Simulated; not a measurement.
C4H6FNa at 2 levels of theory: results, times and hardware

C4H6FNa has 12 atoms, and is taken here as neutral and with spin multiplicity 1. A run at the r²SCAN-D4/def2-SVP level (115 basis functions) finished in 2.2 s, on 2 threads of an Arm Neoverse V2. Every run below took under ten seconds.

Neighbour distances include: Na–F 1.95 Å, Na–C 2.18 Å, C–F 1.51 Å, C–C 1.50 to 1.51 Å. Single points, computed with an electronic-structure code. Each run used 2 threads of an Arm Neoverse V2.

Method     Basis                     Energy (hartree)  Wall time  Notes
r²SCAN-D4  def2-SVP (115 functions)  −417.68282        2.2 s      no search from other starts
HF         STO-3G (40 functions)     −410.94621        0.16 s

No cost ratio is given, since the runs differ in settings.

The r²SCAN-D4/def2-SVP run was launched with:
    dft run input.yaml --threads 2 --pin off --max-ram 4350MiB --events-out events.jsonl --progress --plain --runs-dir runs

Times are wall-clock times, each measured once on a shared host, where other jobs can slow it. The program was a development build of December 2026, and later builds may differ in speed. Unless noted, its times include a search for a lower state from other starts. Results belong to these settings; their convergence is not shown here.
